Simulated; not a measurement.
Timings for C2H7GaGe: LDA, CCSD(T) and more

C2H7GaGe (SMILES C=[CH][GaH][GeH3]) has 11 atoms, and is taken here as neutral and with spin multiplicity 1. A run at the CCSD(T)/def2-TZVPP level (256 basis functions) finished in 82 s, on 4 threads of an Intel Xeon 6975P-C (Granite Rapids). Every run below took under five minutes.

Neighbour distances include: Ga–Ge 2.45 Å, Ga–C 1.95 Å, C–C 1.33 Å, Ge–H 1.54 Å. Single points, run with an electronic-structure code. Hardware for each run: 4 threads of an Intel Xeon 6975P-C (Granite Rapids).

Method     Basis                       Energy (hartree)  Correlation energy (hartree)  HOMO–LUMO gap (eV)  Dipole (D)  Wall time  Notes
LDA        def2-TZVPP (256 functions)  −4075.30604       –                             3.41                –           1.1 s
BLYP-D4    def2-TZVPP (256 functions)  −4082.36816       –                             3.48                –           1.6 s
B97M-V     def2-TZVPP (256 functions)  −4081.52192       –                             3.92                –           5.0 s
r²SCAN-D4  def2-TZVPP (256 functions)  −4082.20327       –                             3.97                1.23        3.1 s      also forces
HSE06-D4   def2-TZVPP (256 functions)  −4081.65616       –                             4.65                –           3.0 s
LC-ωPBE    def2-TZVPP (256 functions)  −4081.69473       –                             10.02               –           2.2 s
PBE0-D4    def2-TZVPP (256 functions)  −4081.66208       –                             5.41                –           2.7 s
PBE-QIDH   def2-TZVPP (256 functions)  −4080.97763       –                             –                   –           4.7 s      20 frozen orbitals
MP2        def2-QZVPP (502 functions)  −4079.86023       −1.35103                      –                   –           21 s       20 frozen orbitals
RPA@PBE    def2-TZVPP (256 functions)  −4079.69206       −1.34503                      –                   –           4.1 s      20 frozen orbitals
CCSD(T)    def2-TZVPP (256 functions)  −4079.31112       −0.88769                      –                   –           82 s       20 frozen orbitals

With matching settings and hardware, PBE-QIDH/def2-TZVPP took about 4.1 times as long as LDA/def2-TZVPP, RPA@PBE/def2-TZVPP about 3.5 times and CCSD(T)/def2-TZVPP about 71 times. No ratio to LDA/def2-TZVPP is drawn for r²SCAN-D4/def2-TZVPP or MP2/def2-QZVPP, since the runs differ in settings.

The CCSD(T)/def2-TZVPP run was launched with:
    dft run in.yaml --threads 4 --pin off --events-out ev --progress --plain --max-ram 10444MiB

Each time is the wall time of a single run on a shared host, where other jobs can slow it. The times of the program are those of a development build of December 2026. Unless noted, its times include a search for a lower state from other starts. The results hold for the settings shown, and need not be converged.
